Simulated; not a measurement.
# Timings for W2O4: PBE, CCSD(T) and more

W2O4 has 6 atoms, and is taken here with a charge of +1 and with spin multiplicity 2. A run at the CCSD(T)/def2-SVP level (120 basis functions) took 2.9 min, on 4 threads of an Arm Neoverse V2, building on an earlier run. Every run below took under five minutes.

Neighbour distances: W–W 2.71 Å, W–O 1.69 to 1.70 Å. Single points, run with an electronic-structure code. Settings: unrestricted; no search from other starts; core potential; started from an earlier run. Each run used 4 threads of an Arm Neoverse V2.

| Method | Basis | Energy (hartree) | Correlation energy (hartree) | Wall time | Notes |
| --- | --- | --- | --- | --- | --- |
| PBE-D4 | def2-TZVP (204 functions) | −434.87185 | – | 4.5 s | also forces |
| r²SCAN-D4 | def2-TZVP (204 functions) | −434.98465 | – | 11 s |  |
| HSE06-D4 | def2-TZVP (204 functions) | −434.67162 | – | 7.0 s |  |
| PBE0-D4 | def2-TZVP (204 functions) | −434.68340 | – | 9.5 s |  |
| ωB97M-V | def2-TZVP (204 functions) | −434.73685 | – | 63 s |  |
| B2PLYP | def2-TZVP (204 functions) | −434.60297 | – | 15 s | 4 frozen orbitals |
| MP2 | def2-TZVP (204 functions) | −433.77411 | −1.70281 | 8.0 s | 4 frozen orbitals |
| CCSD(T) | def2-SVP (120 functions) | −433.11047 | −1.47677 | 2.9 min | 4 frozen orbitals |

No ratio to PBE-D4/def2-TZVP is drawn for the higher levels, since the runs differ in settings. ⟨S²⟩ of the unrestricted determinant reaches 2.09, against 0.75 for a pure spin state. The T1 diagnostic reaches 0.073, so coupled cluster is less dependable here than usual.

The CCSD(T)/def2-SVP run was launched with `dft run in.yaml --threads 4 --pin off --events-out ev --progress --plain --max-ram 4787MiB`.

Each time is the wall time of a single run on a shared host, where other jobs can slow it. The program was a development build of December 2026, and later builds may differ in speed. The results hold for the settings shown, and need not be converged.
